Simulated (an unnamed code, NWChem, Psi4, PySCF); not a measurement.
How long does MP2 take for BH2OF?

BH2OF (SMILES OBF) has 5 atoms, and is taken here as neutral and with spin multiplicity 1.

Neighbour distances: B–F 1.33 Å, B–O 1.34 Å, O–H 0.96 Å, B–H 1.19 Å. Single points, computed with the unnamed code.

Method    Basis                    Energy (hartree)  Correlation energy (hartree)  Wall time  Hardware                         Notes
PBE       STO-3G (17 functions)    −198.18100        –                             0.95 s     1 thread, Arm Neoverse V1
SVWN5     STO-3G (17 functions)    −196.90838        –                             0.60 s     1 thread, Arm Neoverse V1
r²SCAN    STO-3G (17 functions)    −198.33570        –                             2.1 s      1 thread, Arm Neoverse V1
HF        STO-3G (17 functions)    −197.51200        –                             0.10 s     1 thread, Arm Neoverse V1
B3LYP     STO-3G (17 functions)    −198.39375        –                             0.97 s     1 thread, Arm Neoverse V1
HSE06     STO-3G (17 functions)    −198.20941        –                             1.2 s      1 thread, Arm Neoverse V1
ωB97M-V   STO-3G (17 functions)    −198.40057        –                             16 s       1 thread, Arm Neoverse V1
B2PLYP    STO-3G (17 functions)    −198.14642        –                             1.2 s      1 thread, Arm Neoverse V1        3 frozen orbitals
MP2       STO-3G (17 functions)    −197.61216        −0.10017                      0.10 s     1 thread, Arm Neoverse V1        3 frozen orbitals
RPA@PBE   STO-3G (17 functions)    −197.70638        −0.22137                      1.4 s      1 thread, Arm Neoverse V1        3 frozen orbitals
CCSD(T)   STO-3G (17 functions)    −197.63846        −0.12647                      0.20 s     1 thread, Arm Neoverse V1        3 frozen orbitals
CCSD(T)   def2-SVP (52 functions)  −200.58858        −0.48083                      0.80 s     1 thread, Intel Xeon at 2.7 GHz  3 frozen orbitals
CCSDT     STO-3G (17 functions)    −197.63907        −0.12707                      0.54 s     1 thread, Arm Neoverse V1        3 frozen orbitals
CCSDT(Q)  STO-3G (17 functions)    −197.63905        −0.12705                      0.80 s     1 thread, Arm Neoverse V1        3 frozen orbitals
CCSDTQ    STO-3G (17 functions)    −197.63898        −0.12698                      18 s       1 thread, Arm Neoverse V1        3 frozen orbitals
full CI   STO-3G (17 functions)    −197.63892        –                             9.6 s      1 thread, Arm Neoverse V1        3 frozen orbitals

At the same numerical settings on the same kind of machine, B2PLYP/STO-3G took about 0.57 times as long as r²SCAN/STO-3G, RPA@PBE/STO-3G about 0.65 times and full CI/STO-3G about 4.6 times. A ratio under one can come from fewer iterations or a quieter host. No ratio to r²SCAN/STO-3G is drawn for some of the others, because of different hardware or settings, a very short run or possibly different loads on the hosts. CCSDTQ/STO-3G lies 0.52 millihartree below CCSD(T)/STO-3G.

The geometry is the same as above. Single points, run with NWChem 7.3.0.

Method      Basis                     Energy (hartree)  Correlation energy (hartree)  Dipole (D)  Notes
BLYP-D3(0)  def2-SVPD (82 functions)  −201.05845        –                             1.07
r²SCAN      6-31G* (46 functions)     −201.11437        –                             1.33
HF          3-21G (31 functions)      −199.17452        –                             –
PBE0        6-31+G*                   −201.01567        –                             –
MP2         def2-SVP (52 functions)   −200.56367        −0.45592                      –           3 frozen orbitals
CCSD(T)     3-21G (31 functions)      −199.48022        −0.30570                      –           3 frozen orbitals

No ratio to BLYP-D3(0)/def2-SVPD is drawn for the higher levels, since the runs differ in hardware or settings.

The geometry is the same as above. Single points, run with Psi4 1.11.

Method  Basis                      Energy (hartree)  Correlation energy (hartree)  HOMO–LUMO gap (eV)  Dipole (D)  Notes
MVS     6-311+G** (78 functions)   −201.32193        –                             –                   1.13        unrestricted; DKH3; density fitting
HF      def2-TZVP (105 functions)  −200.35508        –                             18.00               0.95        also forces
HSE06   def2-TZVP (105 functions)  −201.12182        –                             10.03               1.09        also forces
MP2     def2-TZVP (105 functions)  −200.93859        −0.58351                      –                   –           3 frozen orbitals

No ratio to MVS/6-311+G** is drawn for HSE06/def2-TZVP or MP2/def2-TZVP, since the runs differ in hardware and settings.

Neighbour distances: B–F 1.33 Å, B–O 1.34 Å, O–H 0.96 Å, B–H 1.19 Å. NMR calculations, computed with PySCF 2.14.0 (with in-house routines). Settings: pcSseg-2 (136 functions); density fitting. Each run used 1 thread of an Arm Neoverse N1.

Method   Mean H shielding (ppm)  HOMO–LUMO gap (eV)
KT3      27.38                   8.29
ωB97X-D  27.32                   14.57

The MP2/def2-TZVP run was launched with:
    psi4 -i calc.inp -o calc.out -n 1

Each time is the wall time of a single run on a host shared with other jobs, which makes it rough. The times of the unnamed code are those of a development build of December 2026. Unless noted, its times include a search for a lower state from other starts. Results belong to these settings; their convergence is not shown here.
